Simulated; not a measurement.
# Sr3GeO at 3 levels of theory: results, times and hardware

The system is a crystal of composition Sr3GeO. A run at the HSE06 level (20 atoms, 4×2×4 k mesh) finished in 20 min, on 6 threads of an AMD EPYC 9R45 (Zen 5).

Cell: 20 atoms, space group Pnma, edges of 7.149, 10.108 and 7.139 Å, angles of 90°, 25.79 Å³ per atom. Single points with forces, stress, DOS, Bader charges, populations and fields on a grid, computed with an electronic-structure code. Settings: no spin polarisation. Each one ran with 6 threads of an AMD EPYC 9R45 (Zen 5).
- r²SCAN (plane waves to 500 eV with PAW (an earlier set); 4×4×4 mesh; also bands on a path): 56 s; gap 0.61 eV, pressure 0.0 GPa, largest force 0.008 eV/Å
- HSE06 (plane waves to 420 eV with PAW (an earlier set); 4×2×4 mesh; also bands on a path): 20 min; gap 0.78 eV, pressure 0.1 GPa, largest force 0.021 eV/Å
- PBE0 (plane waves to 420 eV with PAW (an earlier set); 4×2×4 mesh): 4.3 min; gap 1.35 eV, pressure 0.0 GPa, largest force 0.019 eV/Å

No ratio to r²SCAN is drawn for HSE06 or PBE0, since the runs differ in settings.

Starting cell: 20 atoms, space group Pnma, edges of 7.133, 10.097 and 7.145 Å, angles of 90°, 25.73 Å³ per atom. Relaxation of cell and atoms, run with an electronic-structure code. Settings: plane waves to 500 eV with PAW (an earlier set); a 4×4×4 k mesh; no spin polarisation. r²SCAN took 84 s on 6 threads of an AMD EPYC 9R45 (Zen 5). Result: relaxed volume 25.79 Å³/atom, gap 0.61 eV.

The HSE06 run was launched with `dft run input.yaml --threads 6 --pin off --max-ram 14336MiB --backend cpu --events-out ev --progress --plain --runs-dir out`.

Each time is the wall time of a single run on a shared host, where other jobs can slow it. The program was a development build of December 2026, and later builds may differ in speed. Gaps are read on the k mesh, which can miss the band edges. Results belong to these settings; their convergence is not shown here.
